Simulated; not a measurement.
# How long does r²SCAN take for C2S2?

C2S2 (SMILES [C-]#[S+].[C-]#[S+]) has 4 atoms, and is taken here as neutral and with spin multiplicity 1. A run at the r²SCAN-D4/def2-SVP level (64 basis functions) needed 0.30 s, on 2 threads of an AMD EPYC 9R45 (Zen 5). Every run below took under ten seconds.

Neighbour distances: C–S 1.52 Å. No bond of normal length joins CS and CS, which come within 2.75 Å. Single points, computed with an electronic-structure code. Each run used 2 threads of an AMD EPYC 9R45 (Zen 5).

| Method | Basis | Energy (hartree) | Wall time | Notes |
| --- | --- | --- | --- | --- |
| r²SCAN-D4 | def2-SVP (64 functions) | −872.00586 | 0.30 s | no search from other starts |
| HF | STO-3G (28 functions) | −860.93600 | 0.06 s |  |

No cost ratio is given, since the runs differ in settings.

The r²SCAN-D4/def2-SVP run was launched with `dft run input.yaml --threads 2 --pin off --max-ram 4350MiB --events-out events.jsonl --progress --plain --runs-dir runs`.

Times are wall-clock times, each measured once on a shared host, where other jobs can slow it. The times of the program are those of a development build of December 2026. Unless noted, its times include a search for a lower state from other starts. The results hold for the settings shown, and need not be converged.
